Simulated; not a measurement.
# The cost of calculations on KNH2

The system is a crystal of composition KNH2. A run at the HSE06 level (8 atoms, 4×4×2 k mesh) took 1.9 min, on 2 threads of an Intel Xeon Platinum 8488C (Sapphire Rapids). Every run below took under five minutes.

Cell: 8 atoms, space group P2_1/m, edges of 4.541, 3.714 and 6.148 Å, angles of 90°, 97.4° and 90°, 12.85 Å³ per atom. Single points with forces, stress, DOS, Bader charges, populations and fields on a grid, computed with an electronic-structure code. Settings: plane waves to 420 eV with PAW (an earlier set); no spin polarisation. Hardware for each run: 2 threads of an Intel Xeon Platinum 8488C (Sapphire Rapids).

| Method | k mesh | Gap (eV) | Pressure (GPa) | Largest force (eV/Å) | Wall time | Notes |
| --- | --- | --- | --- | --- | --- | --- |
| PBEsol | 6×8×4 | 2.20 | 0.0 | 0.004 | 49 s | also bands on a path |
| HSE06 | 4×4×2 | 3.68 | −0.1 | 0.683 | 1.9 min | also bands on a path |
| PBE0 | 4×4×2 | 4.41 | −0.1 | 0.686 | 70 s |  |

No ratio to PBEsol is drawn for HSE06 or PBE0, since the runs differ in settings.

The HSE06 run was launched with `dft run input.yaml --threads 2 --pin off --max-ram 5632MiB --backend cpu --events-out ev --progress --plain --runs-dir out`.

Times are wall-clock times, each measured once on a shared host, where other jobs can slow it. The times of the program are those of a development build of December 2026. Gaps are read on the k mesh, which can miss the band edges. The results hold for the settings shown, and need not be converged.
